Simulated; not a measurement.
# How long does r²SCAN take for YCo?

The system is a crystal of composition YCo. A run at the r²SCAN level (4 atoms, 10×10×10 k mesh) needed 5.3 min, on 2 threads of an Arm Neoverse N1.

Cell: 4 atoms, space group Cmcm, edges of 3.847, 4.135 and 5.610 Å, angles of 111.6°, 90° and 90°, 20.74 Å³ per atom. Single points with forces, stress, Bader charges, populations and fields on a grid, computed with an electronic-structure code. Settings: plane waves to 500 eV with PAW; a 10×10×10 k mesh; spin-polarised. Each one ran with 2 threads of an Arm Neoverse N1.

| Method | Gap (eV) | Pressure (GPa) | Largest force (eV/Å) | Net moment (μB) | Wall time |
| --- | --- | --- | --- | --- | --- |
| PBE | none | −0.7 | 0.074 | 0.74 | 2.9 min |
| r²SCAN | none | 0.3 | 0.044 | 1.25 | 5.3 min |

No cost ratio is given, since the runs differ in settings.

The r²SCAN run was launched with `dft run input.yaml --threads 2 --pin off --max-ram 4096MiB --backend cpu --events-out ev --progress --plain --runs-dir out`.

Each time is the wall time of a single run on a host shared with other jobs, which makes it rough. The program was a development build of December 2026, and later builds may differ in speed. With spin, its times can include a search for a lower state. The results hold for the settings shown, and need not be converged.
